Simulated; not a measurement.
# What PBE and r²SCAN cost for W30In

The system is a supercell of composition W30In. A run at the r²SCAN level (31 atoms, 2×2×2 k mesh) finished in 3.7 s, on one NVIDIA H100 GPU and 2 threads of an AMD EPYC 7R13 (Zen 3). Every run below took under ten seconds.

Cell: 31 atoms, edges of 9.006 Å, angles of 60°, 16.66 Å³ per atom. Single points with forces, run with an electronic-structure code. Settings: no spin polarisation. Each run used one NVIDIA H100 GPU and 2 threads of an AMD EPYC 7R13 (Zen 3).
- PBE (plane waves to 420 eV with PAW (an earlier set); 4×4×4 mesh): 4.7 s; no gap, largest force 0.252 eV/Å
- r²SCAN (plane waves to 500 eV with PAW (an earlier set); 2×2×2 mesh): 3.7 s; no gap, largest force 0.134 eV/Å

No ratio is drawn from the two times, since the runs differ in settings.

Times are wall-clock times, each measured once on a shared host, where other jobs can slow it. Other jobs may have used the GPU too. The program was a development build of December 2026, and later builds may differ in speed. Results belong to these settings; their convergence is not shown here.
